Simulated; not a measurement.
# The cost of calculations on C2H9AlSe

C2H9AlSe (SMILES CC[SeH+][AlH3-]) has 13 atoms, and is taken here as neutral and with spin multiplicity 1. A run at the r²SCAN-D4/def2-SVP level (123 basis functions) took 3.3 s, on 2 threads of an Arm Neoverse V1. Every run below took under ten seconds.

Neighbour distances include: Al–Se 2.59 Å, C–Se 1.96 Å, C–C 1.52 Å, Se–H 1.45 Å. Single points, run with an electronic-structure code. Each one ran with 2 threads of an Arm Neoverse V1.
- r²SCAN-D4 (def2-SVP, 123 functions; no search from other starts): 3.3 s; energy −2725.07190 hartree, HOMO–LUMO gap 5.46 eV
- HF (STO-3G, 46 functions): 0.26 s; energy −2692.59497 hartree

No ratio is drawn from the two times, since the runs differ in settings.

The r²SCAN-D4/def2-SVP run was launched with `dft run input.yaml --threads 2 --pin off --max-ram 5220MiB --events-out events.jsonl --progress --plain --runs-dir runs`.

Each time is the wall time of a single run on a shared host, where other jobs can slow it. The times of the program are those of a development build of December 2026. Unless noted, its times include a search for a lower state from other starts. Results belong to these settings; their convergence is not shown here.
